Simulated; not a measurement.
# What r²SCAN and CCSD(T) cost for C7H4N2

C7H4N2 (SMILES C#Cc1cnc(C#C)[nH]1) has 13 atoms, and is taken here as neutral and with spin multiplicity 1. A run at the CCSD(T)/def2-SVP level (146 basis functions) took 92 s, on 2 threads of an Arm Neoverse V1. Every run below took under five minutes.

Neighbour distances: C–N 1.33 to 1.38 Å, C–C 1.21 to 1.42 Å, N–H 1.01 Å, C–H 1.07 to 1.09 Å. Single points, computed with an electronic-structure code. Each one ran with 2 threads of an Arm Neoverse V1.

| Method | Basis | Energy (hartree) | Correlation energy (hartree) | Wall time | Notes |
| --- | --- | --- | --- | --- | --- |
| MP2 | def2-TZVPP (335 functions) | −377.76249 | −1.46278 | 23 s | 9 frozen orbitals |
| CCSD(T) | def2-SVP (146 functions) | −377.17184 | −1.29268 | 92 s | 9 frozen orbitals |

No cost ratio is given, since the runs differ in settings.

Another geometry was used too. Neighbour distances: C–N 1.32 to 1.37 Å, C–C 1.20 to 1.40 Å, N–H 1.01 Å, C–H 1.05 to 1.07 Å. Single point, computed with an electronic-structure code. Settings: def2-SVP (146 functions); no search from other starts. r²SCAN-D4 took 3.6 s on 2 threads of an Arm Neoverse V1. Result: energy −378.01810 hartree, HOMO–LUMO gap 3.81 eV.

The CCSD(T)/def2-SVP run was launched with `dft run input.yaml --threads 2 --pin off --max-ram 5220MiB --events-out events.jsonl --progress --plain --runs-dir runs`.

Times are wall-clock times, each measured once on a shared host, where other jobs can slow it. The program was a development build of December 2026, and later builds may differ in speed. Unless noted, its times include a search for a lower state from other starts. The results hold for the settings shown, and need not be converged.
